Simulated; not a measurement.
# The cost of calculations on AlSi3H6F

AlSi3H6F has 11 atoms, and is taken here as neutral and with spin multiplicity 1. A run at the r²SCAN-D4/def2-SVP level (116 basis functions) finished in 1.3 s, on 2 threads of an Intel Xeon 6975P-C (Granite Rapids). Every run below took under ten seconds.

Neighbour distances: Si–Si 2.29 Å, Al–Si 2.43 to 2.58 Å, Al–F 1.68 Å, Si–H 1.48 to 1.52 Å. Single points, computed with an electronic-structure code. Hardware for each run: 2 threads of an Intel Xeon 6975P-C (Granite Rapids).

| Method | Basis | Energy (hartree) | HOMO–LUMO gap (eV) | Wall time | Notes |
| --- | --- | --- | --- | --- | --- |
| r²SCAN-D4 | def2-SVP (116 functions) | −1213.78098 | 1.85 | 1.3 s | no search from other starts |
| HF | STO-3G (47 functions) | −1197.28935 | – | 0.18 s |  |

No ratio is drawn from the two times, since the runs differ in settings.

The r²SCAN-D4/def2-SVP run was launched with `dft run input.yaml --threads 2 --pin off --max-ram 4350MiB --events-out events.jsonl --progress --plain --runs-dir runs`.

Times are wall-clock times, each measured once on a shared host, where other jobs can slow it. The program was a development build of December 2026, and later builds may differ in speed. Unless noted, its times include a search for a lower state from other starts. Results belong to these settings; their convergence is not shown here.
